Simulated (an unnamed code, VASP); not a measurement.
# The cost of calculations on TaPbS2

The system is a crystal of composition TaPbS2. A run at the r²SCAN level (4 atoms, 6×6×2 k mesh) took 3.0 min in VASP, with 1 MPI rank on an Intel Xeon Platinum 8375C (Ice Lake).

Cell: 4 atoms, space group P-6m2, edges of 3.345, 3.345 and 9.093 Å, angles of 90°, 90° and 120°, 22.03 Å³ per atom. Single points with forces and stress, computed with VASP 6.6.1. Settings: a 6×6×2 k mesh; no spin polarisation. Each run used 1 MPI rank on an Intel Xeon Platinum 8375C (Ice Lake).

| Method | Basis | Gap (eV) | Pressure (GPa) | Largest force (eV/Å) | Wall time | Notes |
| --- | --- | --- | --- | --- | --- | --- |
| revPBE+U | PAW (Pb_d, S, Ta_pv), 500 eV | none | 0.6 | 1.932 | 42 s | U = 6 eV on Ta; also fields on a grid |
| r²SCAN | PAW (Pb_d, S, Ta_pv), 550 eV | none | −6.2 | 2.719 | 3.0 min |  |

No cost ratio is given, since the runs differ in settings. The forces show that the atoms are well away from equilibrium. The time of r²SCAN includes a first step with PBE, which took 60 s.

Starting cell: 4 atoms, space group P-6m2, edges of 3.357, 3.357 and 9.123 Å, angles of 90°, 90° and 120°, 22.26 Å³ per atom. Relaxation of cell and atoms, run with the unnamed code. Settings: plane waves to 500 eV with PAW; a 6×6×2 k mesh; no spin polarisation; r²SCAN. Result: relaxed volume 22.02 Å³/atom, no gap.

Each step of the r²SCAN (VASP) run was launched with `mpirun -np 1 vasp_std > vasp.out`.

Each time is the wall time of a single run on a host shared with other jobs, which makes it rough. The unnamed code was a development build of December 2026. The results hold for the settings shown, and need not be converged.
